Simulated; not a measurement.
# How long does r²SCAN take for CsTlCl3?

The system is a periodic cell of composition CsTlCl3. A run at the r²SCAN level (5 atoms, 6×6×6 k mesh) needed 94 s, on 2 threads of an Intel Xeon at 2.5 GHz (Skylake/Cascade Lake). Every run below took under five minutes.

Cell: 5 atoms, edges of 5.580 Å, angles of 90°, 34.75 Å³ per atom. Single points with forces and stress, computed with an electronic-structure code. Settings: a 6×6×6 k mesh; no spin polarisation.

| Method | Basis | Gap (eV) | Pressure (GPa) | Largest force (eV/Å) | Wall time | Hardware | Notes |
| --- | --- | --- | --- | --- | --- | --- | --- |
| PBE | PAW, 420 eV | none | 0.2 | 0.023 | 2.9 s | 8 threads, Arm Neoverse V2 |  |
| PBEsol | PAW, 420 eV | none | −1.4 | 0.020 | 4.9 s | 8 threads, Arm Neoverse V1 |  |
| r²SCAN | PAW, 500 eV | none | −0.8 | 0.024 | 94 s | 2 threads, Intel Xeon at 2.5 GHz (Skylake/Cascade Lake) | also Bader charges and fields on a grid |

No ratio to PBE is drawn for r²SCAN, since the runs differ in hardware and settings.

The r²SCAN run was launched with `dft run input.yaml --threads 2 --pin off --max-ram 4096MiB --backend cpu --events-out ev --progress --plain --runs-dir out`.

Times are wall-clock times, each measured once on a host shared with other jobs, which makes it rough. The times of the program are those of a development build of December 2026. Results belong to these settings; their convergence is not shown here.
